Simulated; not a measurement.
# Al5As4H16 at 3 levels of theory: results, times and hardware

Al5As4H16 has 25 atoms, and is taken here as neutral and with spin multiplicity 2. A run at the PBE0-D4/def2-TZVP level (473 basis functions) took 28 s, on one NVIDIA H100 GPU and 2 threads of an AMD EPYC 7R13 (Zen 3). Every run below took under a minute.

Neighbour distances: Al–As 2.50 to 2.54 Å, As–H 1.53 Å, Al–H 1.61 Å. Single points, computed with an electronic-structure code. Settings: def2-TZVP (473 functions); unrestricted; no search from other starts; density fitting. Each run used one NVIDIA H100 GPU and 2 threads of an AMD EPYC 7R13 (Zen 3).

| Method | Energy (hartree) | Wall time | Notes |
| --- | --- | --- | --- |
| PBE-D4 | −10163.34275 | 9.5 s | started from an earlier run |
| B97M-V | −10163.45325 | 20 s | started from an earlier run |
| PBE0-D4 | −10163.72598 | 28 s |  |

No ratio to PBE-D4 is drawn for B97M-V or PBE0-D4, because of different settings or a start from an earlier run.

The PBE0-D4 run was launched with `dft run in.yaml --threads 2 --pin off --events-out ev --progress --plain --max-ram 20480MiB --backend cuda --devices 0, --max-vram 18GiB`.

Each time is the wall time of a single run on a host shared with other jobs, which makes it rough. Other jobs may have used the GPU too. The program was a development build of December 2026, and later builds may differ in speed. The results hold for the settings shown, and need not be converged.
